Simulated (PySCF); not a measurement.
# What mPW1PW91 and PBE0 cost for C2H9BO2Si

C2H9BO2Si (SMILES B[SiH](OC)OC) has 15 atoms, and is taken here as neutral and with spin multiplicity 1. An NMR calculation at the PBE0/IGLO-II level (199 basis functions) needed 28 s in PySCF, on 1 thread of an Arm Neoverse V1. Every run below took under a minute.

Neighbour distances include: Si–O 1.63 to 1.65 Å, B–Si 1.95 Å, C–O 1.39 to 1.40 Å, Si–H 1.49 Å. NMR calculations with field gradients, run with PySCF 2.14.0 (with in-house routines). Settings: density fitting. Hardware for each run: 1 thread of an Arm Neoverse V1.

| Method | Basis | Mean C shielding (ppm) | Mean H shielding (ppm) | HOMO–LUMO gap (eV) | Wall time | Notes |
| --- | --- | --- | --- | --- | --- | --- |
| PBE0 | IGLO-II (199 functions) | 137.4 | 26.57 | 5.04 | 28 s | continuum solvent, chloroform |
| mPW1PW91 | 3-21G (76 functions) | 161.2 | 27.20 | 4.77 | 5.8 s | also a triplet excitation |

No cost ratio is given, since the runs differ in settings.

Times are wall-clock times, each measured once on a host shared with other jobs, which makes it rough. The results hold for the settings shown, and need not be converged.
